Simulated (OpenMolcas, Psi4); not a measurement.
# How long does PBE0 take for AlHBrF?

AlHBrF (SMILES [F][AlH][Br]) has 4 atoms, and is taken here as neutral and with spin multiplicity 1. A run at the PBE0/def2-SVP level (69 basis functions) took 12 s in OpenMolcas, on 1 thread of an Arm Neoverse V1.

Neighbour distances: Al–Br 2.24 Å, Al–F 1.64 Å, Al–H 1.56 Å. Single points, computed with Psi4 1.11.

| Method | Basis | Energy (hartree) | HOMO–LUMO gap (eV) | Dipole (D) | Notes |
| --- | --- | --- | --- | --- | --- |
| BP86 | 6-311G* (91 functions) | −2917.44887 | 5.61 | 1.18 | density fitting; also forces |
| r²SCAN | cc-pVDZ (64 functions) | −2917.04706 | 6.18 | 1.19 |  |
| B3LYP | cc-pVDZ (64 functions) | −2917.17773 | 7.03 | 1.21 | also forces |
| PBE0 | cc-pVDZ (64 functions) | −2916.62024 | 7.54 | 1.27 | also forces |

No ratio to BP86/6-311G* is drawn for r²SCAN/cc-pVDZ, B3LYP/cc-pVDZ or PBE0/cc-pVDZ, since the runs differ in hardware and settings.

The geometry is the same as above. Single points, run with OpenMolcas 26.06. Each run used 1 thread of an Arm Neoverse V1.

| Method | Basis | Energy (hartree) | HOMO–LUMO gap (eV) | Dipole (D) | Wall time | Notes |
| --- | --- | --- | --- | --- | --- | --- |
| KT3 | pc-2 (121 functions) | −2929.64223 | 5.69 | 1.21 | 9.9 s | Cholesky decomposition |
| HF | def2-SVP (69 functions) | −2914.02575 | 13.37 | 1.38 | 4.8 s | also forces |
| PBE0 | def2-SVP (69 functions) | −2916.18424 | 7.61 | 1.18 | 12 s | also forces |

On like hardware and at like settings, PBE0/def2-SVP took about 2.5 times as long as HF/def2-SVP.

The PBE0/def2-SVP run was launched with `pymolcas mol.inp > mol.log`.

Times are wall-clock times, each measured once on a shared host, where other jobs can slow it. Results belong to these settings; their convergence is not shown here.
